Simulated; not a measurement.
# How long does CCSD(T) take for CH7AlN2Sn?

CH7AlN2Sn has 12 atoms, and is taken here as neutral and with spin multiplicity 1. A run at the CCSD(T)/def2-TZVPP level (283 basis functions) took 9.5 s, on one NVIDIA H100 GPU and 2 threads of an AMD EPYC 7R13 (Zen 3). Every run below took under ten seconds.

Neighbour distances include: Al–Sn 2.63 Å, Sn–N 2.09 Å, Al–N 1.98 Å, Al–C 1.96 Å. Single points, computed with an electronic-structure code. Settings: core potential. Each one ran with one NVIDIA H100 GPU and 2 threads of an AMD EPYC 7R13 (Zen 3).

| Method | Basis | Energy (hartree) | Correlation energy (hartree) | HOMO–LUMO gap (eV) | Dipole (D) | Wall time | Notes |
| --- | --- | --- | --- | --- | --- | --- | --- |
| PBE-D4 | def2-TZVPP (283 functions) | −608.27604 | – | 3.74 | 3.23 | 3.5 s | also forces |
| r²SCAN-D4 | def2-TZVPP (283 functions) | −608.56448 | – | 4.20 | 3.28 | 3.7 s | also forces |
| B3LYP-D4 | def2-TZVPP (283 functions) | −608.70815 | – | 5.17 | 3.19 | 4.2 s | also forces |
| PBE0-D4 | def2-TZVPP (283 functions) | −608.31780 | – | 5.56 | – | 3.2 s |  |
| ωB97X-V | def2-TZVPP (283 functions) | −608.48914 | – | 9.58 | – | 5.5 s |  |
| B2PLYP | def2-TZVPP (283 functions) | −608.13750 | – | – | – | 3.9 s | 12 frozen orbitals |
| MP2 | def2-QZVPP (533 functions) | −607.41932 | −1.26750 | – | – | 4.9 s | 12 frozen orbitals |
| CCSD(T) | def2-TZVPP (283 functions) | −607.21354 | −1.07750 | – | – | 9.5 s | 12 frozen orbitals |

No ratio to PBE-D4/def2-TZVPP is drawn for the higher levels, because of different settings or a GPU on a shared host.

The CCSD(T)/def2-TZVPP run was launched with `dft run in.yaml --threads 2 --pin off --events-out ev --progress --plain --max-ram 22528MiB --backend cuda --devices 0, --max-vram 18GiB`.

Times are wall-clock times, each measured once on a shared host, where other jobs can slow it. Other jobs may have used the GPU too. The times of the program are those of a development build of December 2026. Unless noted, its times include a search for a lower state from other starts. Results belong to these settings; their convergence is not shown here.
